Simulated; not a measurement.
C6H7CrN at 3 levels of theory: results, times and hardware

C6H7CrN has 15 atoms, and is taken here with a charge of +1 and with spin multiplicity 6, which need not be its ground state. A geometry optimisation at the PBE0-D4/def2-TZVP level (304 basis functions) took 2.1 min, on 4 threads of an Intel Xeon 6975P-C (Granite Rapids). Every run below took under five minutes.

Neighbour distances at the start include: Cr–C 2.34 to 2.58 Å, C–N 1.35 Å, C–C 1.41 to 1.44 Å, N–H 1.02 Å. Geometry optimisations, computed with an electronic-structure code. Settings: unrestricted.

Method   Basis                      Energy (hartree)  Wall time  Hardware
PBE-D4   def2-SVP (164 functions)   −1330.92798       64 s       4 threads, Arm Neoverse N1
HF       def2-SVP (164 functions)   −1328.55747       3.4 min    4 threads, Arm Neoverse N1
PBE0-D4  def2-TZVP (304 functions)  −1331.43036       2.1 min    4 threads, Intel Xeon 6975P-C (Granite Rapids)

No ratio to PBE-D4/def2-SVP is drawn for PBE0-D4/def2-TZVP, since the runs differ in hardware and settings.

The PBE0-D4/def2-TZVP run was launched with:
    dft run input.yaml --threads 4 --pin off --max-ram 10240MiB --backend cpu --events-out ev --progress --plain --runs-dir out

Each time is the wall time of a single run on a host shared with other jobs, which makes it rough. The times of the program are those of a development build of December 2026. Unless noted, its times include a search for a lower state from other starts. Results belong to these settings; their convergence is not shown here.
